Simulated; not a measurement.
# How long does r²SCAN take for NaNiO2?

The system is a periodic cell of composition NaNiO2. A relaxation of the atoms at the r²SCAN level (32 atoms, 4×4×4 k mesh) finished in 8.3 min, on 8 threads of an Intel Xeon 6975P-C (Granite Rapids).

Starting cell: 32 atoms, space group P-1, edges of 10.913 Å, angles of 31.3°, 9.74 Å³ per atom. Relaxation of the atoms, run with an electronic-structure code. Further output: populations and fields on a grid. Settings: plane waves to 500 eV with PAW; a 4×4×4 k mesh; spin-polarised. r²SCAN took 8.3 min on 8 threads of an Intel Xeon 6975P-C (Granite Rapids). Result: gap 0.25 eV, net moment 8.00 μB.

Starting cell: 32 atoms, space group C2/c, edges of 10.924 Å, angles of 31.3°, 9.78 Å³ per atom. Relaxation of cell and atoms, run with an electronic-structure code. Further output: populations and fields on a grid. Settings: plane waves to 420 eV with PAW; a 4×4×4 k mesh; spin-polarised. PBEsol+U (U = 3 eV on Ni) took 3.8 min on 8 threads of an Intel Xeon 6975P-C (Granite Rapids). Result: relaxed volume 9.74 Å³/atom, gap 0.40 eV, net moment 8.00 μB.

The r²SCAN run was launched with `dft run input.yaml --threads 8 --pin off --max-ram 20480MiB --backend cpu --events-out ev --progress --plain --runs-dir out`.

Each time is the wall time of a single run on a host shared with other jobs, which makes it rough. The times of the program are those of a development build of December 2026. With spin, its times can include a search for a lower state. Gaps are read on the k mesh, which can miss the band edges. Some runs may not have reached the lowest state. The results hold for the settings shown, and need not be converged.
